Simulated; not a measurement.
# The cost of calculations on InCl4

InCl4 has 5 atoms, and is taken here as neutral and with spin multiplicity 2. A run at the CCSD(T)/def2-SVPD level (140 basis functions) took 3.3 min, on 4 threads of an Intel Xeon at 2.5 GHz, building on an earlier run.

Neighbour distances: In–Cl 2.43 Å. Single points, computed with an electronic-structure code. Settings: unrestricted; no search from other starts; core potential; started from an earlier run. Each one ran with 4 threads of an Intel Xeon at 2.5 GHz.
- PBE-D4 (def2-TZVPD, 240 functions): 27 s; energy −2030.36746 hartree
- r²SCAN-D4 (def2-TZVPD, 240 functions): 64 s; energy −2031.05805 hartree
- PBE0-D4 (def2-TZVPD, 240 functions): 2.3 min; energy −2030.48832 hartree
- CCSD(T) (def2-SVPD, 140 functions; 24 frozen orbitals): 3.3 min; energy −2027.47236 hartree, correlation energy −0.71860 hartree

No ratio to PBE-D4/def2-TZVPD is drawn for r²SCAN-D4/def2-TZVPD, PBE0-D4/def2-TZVPD or CCSD(T)/def2-SVPD, because of different settings or a start from an earlier run.

The CCSD(T)/def2-SVPD run was launched with `dft run in.yaml --threads 4 --pin off --events-out ev --progress --plain --max-ram 3916MiB`.

Each time is the wall time of a single run on a shared host, where other jobs can slow it. The times of the program are those of a development build of December 2026. The results hold for the settings shown, and need not be converged.
